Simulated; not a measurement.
# What PBEsol and HSE06 cost for Mg16Si16P31

The system is a supercell of composition Mg16Si16P31. A run at the HSE06 level (63 atoms, 1×1×1 shifted k mesh) took 46 s, on one NVIDIA GB300 GPU and 8 threads of an Arm Neoverse V2. Every run below took under a minute.

Cell: 63 atoms, edges of 11.466, 11.466 and 10.082 Å, angles of 90°, 21.04 Å³ per atom. Single point with forces, populations and analysis of states, computed with an electronic-structure code. Settings: plane waves to 420 eV with PAW; a 1×1×1 shifted k mesh; spin-polarised; symmetry off. HSE06 took 46 s on one NVIDIA GB300 GPU and 8 threads of an Arm Neoverse V2. Result: largest force 0.238 eV/Å.

At one k point in this cell, the results of HSE06 may be off.

Starting cell: 63 atoms, edges of 11.466, 11.466 and 10.082 Å, angles of 90°, 21.04 Å³ per atom. Its atoms' positions may differ from those above. Relaxation of the atoms, computed with an electronic-structure code. Further output: populations. Settings: plane waves to 420 eV with PAW; a 1×1×1 shifted k mesh; spin-polarised; symmetry off. PBEsol took 5.1 s on one NVIDIA GB200 GPU and 8 threads of an Arm Neoverse V2. Result: gap 0.32 eV, net moment 1.00 μB.

The HSE06 run was launched with `dft run in.yaml --threads 8 --pin off --max-ram 118750MiB --runs-dir r --events-out ev --progress --plain --backend cuda --devices 0,`.

Times are wall-clock times, each measured once on a shared host, where other jobs can slow it. Other jobs may have used the GPU too. The program was a development build of December 2026, and later builds may differ in speed. With spin, its times can include a search for a lower state. Gaps lie between the cell's highest filled and lowest empty level on the k mesh. Results belong to these settings; their convergence is not shown here.
